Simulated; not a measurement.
# Cu8Te4 at 5 levels of theory: results, times and hardware

Cu8Te4 has 12 atoms, and is taken here with a charge of −1 and with spin multiplicity 2. A run at the RPA@PBE/def2-SVP level (352 basis functions) needed 13 s, on one NVIDIA H100 GPU and 2 threads of an AMD EPYC 7R13 (Zen 3), building on an earlier run. Every run below took under a minute.

Neighbour distances: Cu–Te 2.50 to 2.66 Å, Cu–Cu 2.39 to 3.04 Å. Single points, run with an electronic-structure code. Settings: unrestricted; no search from other starts; core potential; started from an earlier run. Hardware for each run: one NVIDIA H100 GPU and 2 threads of an AMD EPYC 7R13 (Zen 3).

| Method | Basis | Energy (hartree) | Correlation energy (hartree) | Wall time | Notes |
| --- | --- | --- | --- | --- | --- |
| PBE-D4 | def2-SVP (352 functions) | −14193.20477 | – | 10 s |  |
| r²SCAN-D4 | def2-TZVP (560 functions) | −14197.45606 | – | 22 s | density fitting |
| PBE0-D4 | def2-SVP (352 functions) | −14193.25687 | – | 11 s |  |
| MP2 | def2-SVP (352 functions) | −14181.34064 | −3.20184 | 13 s | 88 frozen orbitals |
| RPA@PBE | def2-SVP (352 functions) | −14181.89536 | −4.15068 | 13 s | 88 frozen orbitals |

No ratio to PBE-D4/def2-SVP is drawn for the higher levels, because of different settings or a start from an earlier run.

The RPA@PBE/def2-SVP run was launched with `dft run in.yaml --threads 2 --pin off --events-out ev --progress --plain --max-ram 32768MiB --backend cuda --devices 0, --max-vram 18GiB`.

Times are wall-clock times, each measured once on a host shared with other jobs, which makes it rough. Other jobs may have used the GPU too. The times of the program are those of a development build of December 2026. The results hold for the settings shown, and need not be converged.
